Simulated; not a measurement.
# C5H6MoN2O2 at 4 levels of theory: results, times and hardware

C5H6MoN2O2 has 16 atoms, and is taken here as neutral and with spin multiplicity 3, which need not be its ground state. A run at the PBE0-D4/def2-TZVP level (355 basis functions) needed 37 s, on 4 threads of an Arm Neoverse V2, building on an earlier run.

Neighbour distances include: Mo–N 1.86 Å, Mo–C 2.32 to 2.36 Å, N–O 1.17 Å, C–C 1.42 to 1.43 Å. Single points, run with an electronic-structure code. Settings: def2-TZVP (355 functions); unrestricted; no search from other starts; core potential; started from an earlier run. Each one ran with 4 threads of an Arm Neoverse V2.
- BLYP-D4: 13 s; energy −522.35420 hartree
- PBE-D4: 14 s; energy −522.00198 hartree
- r²SCAN-D4: 28 s; energy −522.26224 hartree
- PBE0-D4: 37 s; energy −521.92874 hartree

No ratio to PBE-D4 is drawn for r²SCAN-D4 or PBE0-D4, because of a start from an earlier run. ⟨S²⟩ of the unrestricted determinant reaches 2.17, against 2.00 for a pure spin state.

The PBE0-D4 run was launched with `dft run in.yaml --threads 4 --pin off --events-out ev --progress --plain --max-ram 4787MiB`.

Times are wall-clock times, each measured once on a host shared with other jobs, which makes it rough. The program was a development build of December 2026, and later builds may differ in speed. Results belong to these settings; their convergence is not shown here.
